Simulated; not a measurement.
# What PBE and PBE0 cost for Sn3H2O7

Sn3H2O7 has 12 atoms, and is taken here as neutral and with spin multiplicity 1. A run at the PBE0-D4/def2-TZVP level (379 basis functions) took 16 s, on 4 threads of an AMD EPYC 7B13 (Zen 3), building on an earlier run. Every run below took under a minute.

Neighbour distances: Sn–Sn 3.23 Å, Sn–O 2.14 to 2.53 Å, O–O 1.48 to 1.54 Å, O–H 0.97 Å. Single points, computed with an electronic-structure code. Settings: def2-TZVP (379 functions); no search from other starts; core potential; started from an earlier run. Hardware for each run: 4 threads of an AMD EPYC 7B13 (Zen 3).

| Method | Energy (hartree) | HOMO–LUMO gap (eV) | Dipole (D) | Wall time | Notes |
| --- | --- | --- | --- | --- | --- |
| PBE-D4 | −1170.36152 | 2.43 | 4.06 | 8.0 s | also forces |
| r²SCAN-D4 | −1170.85832 | 2.88 | – | 12 s |  |
| PBE0-D4 | −1170.31018 | 4.64 | – | 16 s |  |

No ratio to PBE-D4 is drawn for r²SCAN-D4 or PBE0-D4, since the runs differ in settings.

The PBE0-D4 run was launched with `dft run in.yaml --threads 4 --pin off --events-out ev --progress --plain --max-ram 6963MiB`.

Each time is the wall time of a single run on a host shared with other jobs, which makes it rough. The times of the program are those of a development build of December 2026. The results hold for the settings shown, and need not be converged.
